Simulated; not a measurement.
# NiCu3: results and run times by method

The system is a crystal of composition NiCu3. A relaxation of cell and atoms at the r²SCAN level (8 atoms, 6×4×4 k mesh) finished in 1.9 min, on 2 threads of a virtual AMD Turin (Zen 5).

Starting cell: 8 atoms, space group Pmmn, edges of 4.189, 5.378 and 4.706 Å, angles of 90°, 13.25 Å³ per atom. Relaxation of cell and atoms, computed with an electronic-structure code. Settings: plane waves to 500 eV with PAW; a 6×4×4 k mesh; no spin polarisation. r²SCAN took 1.9 min on 2 threads of a virtual AMD Turin (Zen 5). Result: relaxed volume 11.15 Å³/atom, no gap.

Starting cell: 8 atoms, space group Pmmn, edges of 4.101, 4.971 and 4.338 Å, angles of 90°, 11.06 Å³ per atom. Relaxation of cell and atoms, computed with an electronic-structure code. Settings: plane waves to 420 eV with PAW; a 10×8×8 k mesh; no spin polarisation. PBEsol took 95 s on 2 threads of an Intel Xeon 6975P-C (Granite Rapids). Result: relaxed volume 11.04 Å³/atom, no gap.

The r²SCAN run was launched with `dft run input.yaml --threads 2 --pin off --max-ram 5120MiB --backend cpu --events-out ev --progress --plain --runs-dir out`.

Each time is the wall time of a single run on a host shared with other jobs, which makes it rough. The times of the program are those of a development build of December 2026. Results belong to these settings; their convergence is not shown here.
